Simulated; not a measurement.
# The cost of calculations on C3H7FMg

C3H7FMg has 12 atoms, and is taken here as neutral and with spin multiplicity 3, which need not be its ground state. A run at the r²SCAN-D4/def2-SVP level (109 basis functions) finished in 4.2 s, on 2 threads of an Arm Neoverse V1.

Neighbour distances: Mg–F 1.73 Å, Mg–C 2.08 to 2.15 Å, C–C 1.30 Å, C–H 1.08 to 1.09 Å. No bond of normal length joins C3H5FMg, H and H, which come within 0.81 Å. Single points, run with an electronic-structure code. Settings: unrestricted. Hardware for each run: 2 threads of an Arm Neoverse V1.
- r²SCAN-D4 (def2-SVP, 109 functions; no search from other starts): 4.2 s; energy −417.91930 hartree
- HF (STO-3G, 36 functions): 0.46 s; energy −411.21854 hartree

No ratio is drawn from the two times, since the runs differ in settings. ⟨S²⟩ of the unrestricted determinant reaches 2.37, against 2.00 for a pure spin state.

The r²SCAN-D4/def2-SVP run was launched with `dft run input.yaml --threads 2 --pin off --max-ram 5220MiB --events-out events.jsonl --progress --plain --runs-dir runs`.

Times are wall-clock times, each measured once on a host shared with other jobs, which makes it rough. The times of the program are those of a development build of December 2026. Unless noted, its times include a search for a lower state from other starts. The results hold for the settings shown, and need not be converged.
